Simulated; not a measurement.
# What PBE and r²SCAN cost for VP2N3

The system is a crystal of composition VP2N3. A run at the r²SCAN level (6 atoms, 12×12×4 k mesh) took 43 s, on 1 thread of an Arm Neoverse V2. Every run below took under five minutes.

Cell: 6 atoms, space group P3m1, edges of 2.787, 2.787 and 12.551 Å, angles of 90°, 90° and 120°, 14.07 Å³ per atom. Single points with forces and stress, run with an electronic-structure code. Settings: a 12×12×4 k mesh; no spin polarisation. Each one ran with 1 thread of an Arm Neoverse V2.

| Method | Basis | Gap (eV) | Pressure (GPa) | Largest force (eV/Å) | Wall time | Notes |
| --- | --- | --- | --- | --- | --- | --- |
| PBE | PAW, 420 eV | none | 0.0 | 0.007 | 2.1 min | also bands on a path, DOS, Bader charges, populations and fields on a grid |
| r²SCAN | PAW, 500 eV | none | −3.0 | 0.465 | 43 s |  |

No ratio is drawn from the two times, since the runs differ in settings.

The r²SCAN run was launched with `dft run input.yaml --threads 1 --pin off --max-ram 2560MiB --backend cpu --events-out ev --progress --plain --runs-dir out`.

Each time is the wall time of a single run on a host shared with other jobs, which makes it rough. The program was a development build of December 2026, and later builds may differ in speed. The results hold for the settings shown, and need not be converged.
